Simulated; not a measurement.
# The cost of calculations on InAl15P16

The system is a periodic cell of composition InAl15P16. A run at the HSE06 level (64 atoms, 1×1×1 k mesh) finished in 37 s, on one NVIDIA H100 GPU and 2 threads of an AMD EPYC 7R13 (Zen 3). Every run below took under a minute.

Cell: 64 atoms, space group P1, edges of 11.008 Å, angles of 90°, 20.84 Å³ per atom. Single points with forces, populations and analysis of states, run with an electronic-structure code. Settings: plane waves to 420 eV with PAW; a 1×1×1 k mesh; no spin polarisation. Each one ran with one NVIDIA H100 GPU and 2 threads of an AMD EPYC 7R13 (Zen 3).

| Method | Gap (eV) | Largest force (eV/Å) | Wall time |
| --- | --- | --- | --- |
| PBE | 1.36 | 1.877 | 6.7 s |
| HSE06 | 2.04 | 1.957 | 37 s |

No cost ratio is given, because of a GPU on a shared host. The gap is 0.68 eV wider with HSE06 than with PBE. The forces show that the atoms are well away from equilibrium.

The HSE06 run was launched with `dft run in.yaml --threads 2 --pin off --max-ram 30400MiB --runs-dir r --events-out ev --progress --plain --backend cuda --devices 0, --max-vram 18GiB`.

Each time is the wall time of a single run on a shared host, where other jobs can slow it. Other jobs may have used the GPU too. The times of the program are those of a development build of December 2026. Gaps are read on the k mesh, which can miss the band edges. Results belong to these settings; their convergence is not shown here.
